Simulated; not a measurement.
C4H3F7 at 7 levels of theory: results, times and hardware

C4H3F7 has 14 atoms, and is taken here with a charge of +1 and with spin multiplicity 2. A run at the MP2/def2-QZVPP level (717 basis functions) finished in 32 s, on one NVIDIA H100 GPU and 4 threads of an AMD EPYC 7R13 (Zen 3). Every run below took under a minute.

Neighbour distances: C–F 1.33 to 1.35 Å, C–C 1.51 to 1.54 Å, C–H 1.09 Å. Single points, run with an electronic-structure code. Settings: unrestricted. Hardware for each run: one NVIDIA H100 GPU and 4 threads of an AMD EPYC 7R13 (Zen 3).

Method     Basis                       Energy (hartree)  Correlation energy (hartree)  Wall time  Notes
PBE-D4     def2-TZVPP (383 functions)  −852.26751        –                             18 s
r²SCAN-D4  def2-TZVPP (383 functions)  −852.73008        –                             18 s
B3LYP-D4   def2-TZVPP (383 functions)  −853.08306        –                             17 s
PBE0-D4    def2-TZVPP (383 functions)  −852.24300        –                             12 s
ωB97M-V    def2-TZVPP (383 functions)  −852.85392        –                             28 s
B2PLYP     def2-TZVPP (383 functions)  −852.56465        –                             20 s       11 frozen orbitals
MP2        def2-TZVPP (383 functions)  −851.58192        −2.38513                      23 s       11 frozen orbitals
MP2        def2-QZVPP (717 functions)  −851.82585        −2.59251                      32 s       11 frozen orbitals

No ratio to PBE-D4/def2-TZVPP is drawn for the higher levels, because of different settings or searches for a lower state.

The MP2/def2-QZVPP run was launched with:
    dft run in.yaml --threads 4 --pin off --events-out ev --progress --plain --max-ram 66560MiB --backend cuda --devices 0, --max-vram 37GiB

Each time is the wall time of a single run on a shared host, where other jobs can slow it. Other jobs may have used the GPU too. The program was a development build of December 2026, and later builds may differ in speed. Unless noted, its times include a search for a lower state from other starts. The results hold for the settings shown, and need not be converged.
